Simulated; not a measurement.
# Timings for C4H4GeN2O: r²SCAN, CCSD(T) and more

C4H4GeN2O (SMILES N#Cc1n[c]([GeH3])co1) has 12 atoms, and is taken here as neutral and with spin multiplicity 1. A run at the CCSD(T)/def2-SVP level (150 basis functions) needed 2.2 min, on 2 threads of an Intel Xeon at 2.5 GHz (Skylake/Cascade Lake). Every run below took under five minutes.

Neighbour distances include: Ge–C 1.95 Å, C–O 1.36 to 1.37 Å, C–N 1.17 to 1.39 Å, C–C 1.38 to 1.42 Å. Single points, run with an electronic-structure code. Hardware for each run: 2 threads of an Intel Xeon at 2.5 GHz (Skylake/Cascade Lake).

| Method | Basis | Energy (hartree) | Correlation energy (hartree) | Wall time | Notes |
| --- | --- | --- | --- | --- | --- |
| MP2 | def2-TZVPP (321 functions) | −2414.48998 | −1.49316 | 50 s | 16 frozen orbitals |
| CCSD(T) | def2-SVP (150 functions) | −2413.65991 | −1.31596 | 2.2 min | 16 frozen orbitals |

No ratio is drawn from the two times, since the runs differ in settings.

Another geometry was used too. Neighbour distances include: Ge–C 1.93 Å, C–O 1.34 to 1.35 Å, C–N 1.14 to 1.36 Å, C–C 1.37 to 1.41 Å. Single point, computed with an electronic-structure code. Settings: def2-SVP (150 functions); no search from other starts. r²SCAN-D4 took 6.6 s on 2 threads of an Intel Xeon at 2.5 GHz (Skylake/Cascade Lake). Result: energy −2415.80106 hartree, HOMO–LUMO gap 4.38 eV.

The CCSD(T)/def2-SVP run was launched with `dft run input.yaml --threads 2 --pin off --max-ram 5220MiB --events-out events.jsonl --progress --plain --runs-dir runs`.

Each time is the wall time of a single run on a host shared with other jobs, which makes it rough. The times of the program are those of a development build of December 2026. Unless noted, its times include a search for a lower state from other starts. Results belong to these settings; their convergence is not shown here.
